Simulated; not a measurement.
How long does RPA@PBE take for B9N10H28?

B9N10H28 has 47 atoms, and is taken here with a charge of +1 and with spin multiplicity 1. A run at the RPA@PBE/def2-SVP level (406 basis functions) needed 9.0 s, on one NVIDIA H100 GPU and 2 threads of an AMD EPYC 7R13 (Zen 3), building on an earlier run.

Neighbour distances: B–N 1.54 to 1.63 Å, N–H 1.02 to 1.03 Å, B–H 1.21 to 1.23 Å. Single points, computed with an electronic-structure code. Settings: no search from other starts. Each one ran with one NVIDIA H100 GPU and 2 threads of an AMD EPYC 7R13 (Zen 3).

Method     Basis                      Energy (hartree)  Correlation energy (hartree)  HOMO–LUMO gap (eV)  Wall time  Notes
PBE-D4     def2-TZVP (757 functions)  −787.76739        –                             4.69                4.2 s      density fitting; started from an earlier run
r²SCAN-D4  def2-TZVP (757 functions)  −788.35303        –                             5.59                4.7 s      density fitting; started from an earlier run
HF         STO-3G (123 functions)     −773.99890        –                             21.85               2.0 s
PBE0-D4    def2-TZVP (757 functions)  −787.89274        –                             6.84                7.0 s      density fitting; started from an earlier run; also forces
ωB97M-V    def2-TZVP (757 functions)  −788.46880        –                             10.48               8.0 s      density fitting; started from an earlier run
ωB97X-V    def2-TZVP (757 functions)  −788.60462        –                             11.11               9.5 s      density fitting; started from an earlier run
MP2        def2-SVP (406 functions)   −785.46334        −2.61588                      –                   3.9 s      19 frozen orbitals; started from an earlier run
RPA@PBE    def2-SVP (406 functions)   −786.91558        −4.21997                      –                   9.0 s      19 frozen orbitals; started from an earlier run

No ratio to PBE-D4/def2-TZVP is drawn for the higher levels, because of different settings or a start from an earlier run.

The RPA@PBE/def2-SVP run was launched with:
    dft run in.yaml --threads 2 --pin off --events-out ev --progress --plain --max-ram 22528MiB --backend cuda --devices 0, --max-vram 18GiB

Each time is the wall time of a single run on a host shared with other jobs, which makes it rough. Other jobs may have used the GPU too. The program was a development build of December 2026, and later builds may differ in speed. Results belong to these settings; their convergence is not shown here.
